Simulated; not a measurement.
# What r²SCAN and CCSD(T) cost for C5H9FSSi

C5H9FSSi (SMILES CC=C([SiH2]F)C(C)=S) has 17 atoms, and is taken here as neutral and with spin multiplicity 1. A run at the CCSD(T)/def2-SVP level (165 basis functions) finished in 63 s, on 4 threads of an Arm Neoverse V1. Every run below took under five minutes.

Neighbour distances include: Si–F 1.64 Å, C–S 1.64 Å, Si–C 1.88 Å, C–C 1.36 to 1.51 Å. Single points, run with an electronic-structure code. Each one ran with 4 threads of an Arm Neoverse V1.
- MP2 (def2-TZVPP, 396 functions; 16 frozen orbitals): 18 s; energy −982.01982 hartree, correlation energy −1.37037 hartree
- CCSD(T) (def2-SVP, 165 functions; 16 frozen orbitals): 63 s; energy −981.27445 hartree, correlation energy −1.20895 hartree

No ratio is drawn from the two times, since the runs differ in settings.

Another geometry was used too. Neighbour distances include: Si–F 1.61 Å, C–S 1.64 Å, Si–C 1.89 Å, C–C 1.35 to 1.49 Å. Single point, run with an electronic-structure code. Settings: def2-SVP (165 functions); no search from other starts. r²SCAN-D4 took 2.3 s on 4 threads of an Arm Neoverse V1. Result: energy −982.84843 hartree.

The CCSD(T)/def2-SVP run was launched with `dft run input.yaml --threads 4 --pin off --max-ram 7830MiB --events-out events.jsonl --progress --plain --runs-dir runs`.

Times are wall-clock times, each measured once on a host shared with other jobs, which makes it rough. The times of the program are those of a development build of December 2026. Unless noted, its times include a search for a lower state from other starts. Results belong to these settings; their convergence is not shown here.
